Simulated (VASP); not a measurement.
# AcY3: results and run times by method

The system is a crystal of composition AcY3. A run at the r²SCAN level (4 atoms, 8×8×8 k mesh) finished in 11 min in VASP, with 1 MPI rank on an Intel Xeon.

Cell: 4 atoms, space group Pm-3m, edges of 5.209 Å, angles of 90°, 35.33 Å³ per atom. Single points, computed with VASP 6.6.1. Settings: an 8×8×8 k mesh; no spin polarisation.

| Method | Basis | Gap (eV) | Pressure (GPa) | Wall time | Hardware |
| --- | --- | --- | --- | --- | --- |
| LDA | PAW (Ac, Y_sv), 500 eV | none | −3.5 | 92 s | 1 MPI rank, AMD EPYC (Zen 5) |
| PBE | PAW (Ac, Y_sv), 500 eV | none | −0.1 | 93 s | 1 MPI rank, AMD EPYC (Zen 5) |
| r²SCAN | PAW (Ac, Y_sv), 800 eV | none | 0.6 | 11 min | 1 MPI rank, Intel Xeon |

No ratio to PBE is drawn for r²SCAN, since the runs differ in hardware and settings. The time of r²SCAN includes a first step with PBE, which took 3.4 min.

Each step of the r²SCAN run was launched with `mpirun -np 1 vasp_std > vasp.out`.

Times are wall-clock times, each measured once on a shared host, where other jobs can slow it. Results belong to these settings; their convergence is not shown here.
